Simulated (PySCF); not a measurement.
C6H3F3O3 at 2 levels of theory: results, times and hardware

C6H3F3O3 (SMILES CC(F)(F)C1=C(F)C(=O)OC1=O) has 15 atoms, and is taken here as neutral and with spin multiplicity 1. An NMR calculation at the B3LYP/pcSseg-2 level (474 basis functions) needed 45 s in PySCF, on 2 threads of an AMD EPYC 9R45 (Zen 5). Every run below took under a minute.

Neighbour distances: C–F 1.29 to 1.36 Å, C–O 1.19 to 1.38 Å, C–C 1.34 to 1.50 Å, C–H 1.10 Å. NMR calculations, run with PySCF 2.14.0 (with in-house routines). Settings: density fitting. Hardware for each run: 2 threads of an AMD EPYC 9R45 (Zen 5).

Method  Basis                     Mean C shielding (ppm)  Mean H shielding (ppm)  HOMO–LUMO gap (eV)  Wall time  Notes
B3LYP   pcSseg-2 (474 functions)  48.6                    29.44                   5.26                45 s
PBE0    pcSseg-1 (219 functions)  58.8                    29.29                   5.74                18 s       also field gradients and fields on a grid

No cost ratio is given, since the runs differ in settings.

Times are wall-clock times, each measured once on a shared host, where other jobs can slow it. The results hold for the settings shown, and need not be converged.
